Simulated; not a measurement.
# The cost of calculations on CInOSi

CInOSi has 4 atoms, and is taken here with a charge of −1 and with spin multiplicity 1. A run at the CCSD(T)/def2-SVPD level (99 basis functions) needed 66 s, on 1 thread of an AMD EPYC (Zen 3). Every run below took under five minutes.

Neighbour distances: In–Si 2.61 Å, In–C 2.72 Å, Si–C 1.77 Å, C–O 1.19 Å. Single points, computed with an electronic-structure code. Settings: core potential. Each run used 1 thread of an AMD EPYC (Zen 3).

| Method | Basis | Energy (hartree) | Correlation energy (hartree) | HOMO–LUMO gap (eV) | Wall time | Notes |
| --- | --- | --- | --- | --- | --- | --- |
| PBE0 | def2-TZVPD (176 functions) | −592.80806 | – | 2.90 | 19 s | also forces |
| MP2 | def2-TZVPPD (181 functions) | −591.71863 | −0.79395 | – | 66 s | 11 frozen orbitals |
| CCSD(T) | def2-SVPD (99 functions) | −591.24493 | −0.55483 | – | 66 s | 11 frozen orbitals |

No ratio to PBE0/def2-TZVPD is drawn for MP2/def2-TZVPPD or CCSD(T)/def2-SVPD, since the runs differ in settings.

The CCSD(T)/def2-SVPD run was launched with `dft run input.yaml --threads 1 --pin off --max-ram 2610MiB --events-out events.jsonl --progress --plain --runs-dir runs`.

Each time is the wall time of a single run on a shared host, where other jobs can slow it. The program was a development build of December 2026, and later builds may differ in speed. Unless noted, its times include a search for a lower state from other starts. The results hold for the settings shown, and need not be converged.
